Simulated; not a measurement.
# The cost of calculations on C3H10NTa

C3H10NTa (SMILES [CH3][Ta]([CH3])([CH3])=[NH]) has 15 atoms, and is taken here as neutral and with spin multiplicity 3, which need not be its ground state. A run at the PBE0/def2-SVPD level (195 basis functions) needed 4.1 min, on 2 threads of an Arm Neoverse V1.

Neighbour distances: Ta–N 1.76 Å, Ta–C 2.16 Å, N–H 1.01 Å, C–H 1.10 to 1.11 Å. Single point, run with an electronic-structure code. Settings: def2-SVPD (195 functions); unrestricted; core potential. PBE0 took 4.1 min on 2 threads of an Arm Neoverse V1. Result: energy −231.61934 hartree.

Another geometry was used too. Neighbour distances: Ta–N 1.81 Å, Ta–C 2.29 to 2.48 Å, N–H 1.01 Å, C–H 1.08 to 1.09 Å. Single point, run with an electronic-structure code. Settings: def2-SVP (138 functions); unrestricted; no search from other starts; core potential. r²SCAN-D4 took 9.3 s on 2 threads of an Arm Neoverse V1. Result: energy −231.77866 hartree.

The PBE0/def2-SVPD run was launched with `dft run input.yaml --threads 2 --pin off --max-ram 6090MiB --events-out events.jsonl --progress --plain --runs-dir runs`.

Times are wall-clock times, each measured once on a host shared with other jobs, which makes it rough. The times of the program are those of a development build of December 2026. Unless noted, its times include a search for a lower state from other starts. The results hold for the settings shown, and need not be converged.
